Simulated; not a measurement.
# C5H7BCl2O2: results and run times by method

C5H7BCl2O2 has 17 atoms, and is taken here with a charge of +1 and with spin multiplicity 2. A run at the CCSD(T)/def2-TZVPP level (430 basis functions) needed 7.6 min, on one NVIDIA H100 GPU and 5 threads of an AMD EPYC 7R13 (Zen 3).

Neighbour distances include: B–Cl 1.81 to 1.84 Å, C–O 1.28 Å, B–O 1.49 Å, C–C 1.39 to 1.48 Å. Single points, run with an electronic-structure code. Settings: unrestricted. Each run used one NVIDIA H100 GPU and 5 threads of an AMD EPYC 7R13 (Zen 3).

| Method | Basis | Energy (hartree) | Correlation energy (hartree) | Wall time | Notes |
| --- | --- | --- | --- | --- | --- |
| PBE-D4 | def2-TZVPP (430 functions) | −1289.63380 | – | 26 s |  |
| r²SCAN-D4 | def2-TZVPP (430 functions) | −1290.18421 | – | 26 s |  |
| B3LYP-D4 | def2-TZVPP (430 functions) | −1290.49250 | – | 23 s |  |
| PBE0-D4 | def2-TZVPP (430 functions) | −1289.71388 | – | 29 s |  |
| ωB97M-V | def2-TZVPP (430 functions) | −1290.24028 | – | 29 s |  |
| B2PLYP | def2-TZVPP (430 functions) | −1289.86185 | – | 27 s | 18 frozen orbitals |
| MP2 | def2-QZVPP (806 functions) | −1288.70191 | −1.83290 | 77 s | 18 frozen orbitals |
| CCSD(T) | def2-TZVPP (430 functions) | −1288.68471 | −1.85696 | 7.6 min | 18 frozen orbitals |

No ratio to PBE-D4/def2-TZVPP is drawn for the higher levels, because of different settings or searches for a lower state.

The CCSD(T)/def2-TZVPP run was launched with `dft run in.yaml --threads 5 --pin off --events-out ev --progress --plain --max-ram 66560MiB --backend cuda --devices 0, --max-vram 37GiB`.

Times are wall-clock times, each measured once on a host shared with other jobs, which makes it rough. Other jobs may have used the GPU too. The times of the program are those of a development build of December 2026. Unless noted, its times include a search for a lower state from other starts. The results hold for the settings shown, and need not be converged.
